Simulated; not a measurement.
# Timings for C63Bi: PBEsol and HSE06

The system is a supercell of composition C63Bi with a charge of +1 per cell. A run at the HSE06 level (64 atoms, 1×1×1 shifted k mesh) took 32 s, on one NVIDIA H100 GPU and 2 threads of an AMD EPYC 7R13 (Zen 3). Every run below took under a minute.

Cell: 64 atoms, edges of 7.108 Å, angles of 90°, 5.61 Å³ per atom. Single point with forces, populations and analysis of states, run with an electronic-structure code. Settings: plane waves to 420 eV with PAW; a 1×1×1 shifted k mesh; no spin polarisation; symmetry off. HSE06 took 32 s on one NVIDIA H100 GPU and 2 threads of an AMD EPYC 7R13 (Zen 3). Result: largest force 0.475 eV/Å.

At one k point in this cell, the results of HSE06 may be off.

Starting cell: 64 atoms, edges of 7.108 Å, angles of 90°, 5.61 Å³ per atom. Its atoms' positions may differ from those above. Relaxation of the atoms, run with an electronic-structure code. Further output: populations. Settings: plane waves to 420 eV with PAW; a 1×1×1 shifted k mesh; no spin polarisation; symmetry off. PBEsol took 23 s on one NVIDIA H100 GPU and 2 threads of an AMD EPYC 7R13 (Zen 3). Result: gap 4.38 eV.

The HSE06 run was launched with `dft run in.yaml --threads 2 --pin off --max-ram 30400MiB --runs-dir r --events-out ev --progress --plain --backend cuda --devices 0, --max-vram 18GiB`.

Times are wall-clock times, each measured once on a shared host, where other jobs can slow it. Other jobs may have used the GPU too. The program was a development build of December 2026, and later builds may differ in speed. Gaps lie between the cell's highest filled and lowest empty level on the k mesh. The 1×1×1 mesh is coarse, and a denser one would cost more. The results hold for the settings shown, and need not be converged.
